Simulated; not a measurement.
# What B3LYP5 and PBE0 cost for BSi16H24

BSi16H24 has 41 atoms, and is taken here as neutral and with spin multiplicity 4, which need not be its ground state. A run at the PBE0/cc-pVDZ level (422 basis functions) took 44 s, on one NVIDIA H100 GPU and 2 threads of an AMD EPYC 7R13 (Zen 3). Every run below took under a minute.

Neighbour distances: Si–Si 2.35 to 2.39 Å, B–Si 2.00 to 2.06 Å, Si–H 1.51 Å. Single point, computed with an electronic-structure code. Settings: def2-TZVP (767 functions); unrestricted; no search from other starts; density fitting. B3LYP5 took 20 s on one NVIDIA H100 GPU and 2 threads of an AMD EPYC 7R13 (Zen 3). Result: energy −4670.57351 hartree.

Another geometry was used too. Neighbour distances: Si–Si 1.89 to 2.62 Å, B–Si 1.52 to 1.97 Å, Si–H 1.21 to 1.76 Å. No bond of normal length joins BSi16H21, H, H and H, which come within 1.79 Å. The geometry need not be a minimum. Single point, run with an electronic-structure code. Settings: cc-pVDZ (422 functions); unrestricted; density fitting. PBE0 took 44 s on one NVIDIA H100 GPU and 2 threads of an AMD EPYC 7R13 (Zen 3). Result: energy −4668.56346 hartree.

The PBE0/cc-pVDZ run was launched with `dft run in.yaml --threads 2 --pin off --events-out ev --progress --plain --max-ram 32768MiB --backend cuda --devices 0, --max-vram 18GiB`.

Times are wall-clock times, each measured once on a shared host, where other jobs can slow it. Other jobs may have used the GPU too. The program was a development build of December 2026, and later builds may differ in speed. Unless noted, its times include a search for a lower state from other starts. Results belong to these settings; their convergence is not shown here.
